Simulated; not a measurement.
# What HF and r²SCAN cost for InAlH4

InAlH4 has 6 atoms, and is taken here as neutral and with spin multiplicity 1. A run at the r²SCAN-D4/def2-SVP level (64 basis functions) needed 0.99 s, on 2 threads of an Arm Neoverse V1. Every run below took under ten seconds.

Neighbour distances: In–Al 2.76 Å, Al–H 1.62 Å. No bond of normal length joins InAlH, H, H and H, which come within 0.83 Å. Single points, computed with an electronic-structure code. Each one ran with 2 threads of an Arm Neoverse V1.
- r²SCAN-D4 (def2-SVP, 64 functions; no search from other starts; core potential): 0.99 s; energy −434.82940 hartree
- HF (STO-3G, 40 functions): 0.28 s; energy −5923.97057 hartree

No ratio is drawn from the two times, since the runs differ in settings.

The r²SCAN-D4/def2-SVP run was launched with `dft run input.yaml --threads 2 --pin off --max-ram 4350MiB --events-out events.jsonl --progress --plain --runs-dir runs`.

Each time is the wall time of a single run on a host shared with other jobs, which makes it rough. The program was a development build of December 2026, and later builds may differ in speed. Unless noted, its times include a search for a lower state from other starts. The results hold for the settings shown, and need not be converged.
